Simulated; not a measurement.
# C2H4SnZn: results and run times by method

C2H4SnZn has 8 atoms, and is taken here as neutral and with spin multiplicity 1. A run at the CCSD(T)/def2-SVP level (105 basis functions) finished in 23 s, on 2 threads of an Arm Neoverse V1. Every run below took under a minute.

Neighbour distances: Zn–Sn 2.72 Å, Sn–C 2.29 Å, C–C 1.46 Å, C–H 1.09 to 1.10 Å. Single points, run with an electronic-structure code. Settings: core potential. Each run used 2 threads of an Arm Neoverse V1.
- PBE0 (def2-TZVPD, 217 functions; also forces): 12 s; energy −2071.96610 hartree, HOMO–LUMO gap 2.42 eV, dipole 1.85 D
- MP2 (def2-TZVPP, 232 functions; 11 frozen orbitals): 14 s; energy −2070.68959 hartree, correlation energy −1.50462 hartree
- CCSD(T) (def2-SVP, 105 functions; 11 frozen orbitals): 23 s; energy −2069.63704 hartree, correlation energy −0.79086 hartree

No ratio to PBE0/def2-TZVPD is drawn for MP2/def2-TZVPP or CCSD(T)/def2-SVP, since the runs differ in settings.

Another geometry was used too. Neighbour distances: Zn–Sn 2.47 Å, Sn–C 2.24 Å, C–C 1.48 Å, C–H 1.08 Å. Single point, run with an electronic-structure code. Settings: def2-SVP (105 functions); no search from other starts; core potential. r²SCAN-D4 took 2.5 s on 2 threads of an Arm Neoverse V1. Result: energy −2071.95758 hartree.

The CCSD(T)/def2-SVP run was launched with `dft run input.yaml --threads 2 --pin off --max-ram 4350MiB --events-out events.jsonl --progress --plain --runs-dir runs`.

Each time is the wall time of a single run on a host shared with other jobs, which makes it rough. The times of the program are those of a development build of December 2026. Unless noted, its times include a search for a lower state from other starts. The results hold for the settings shown, and need not be converged.
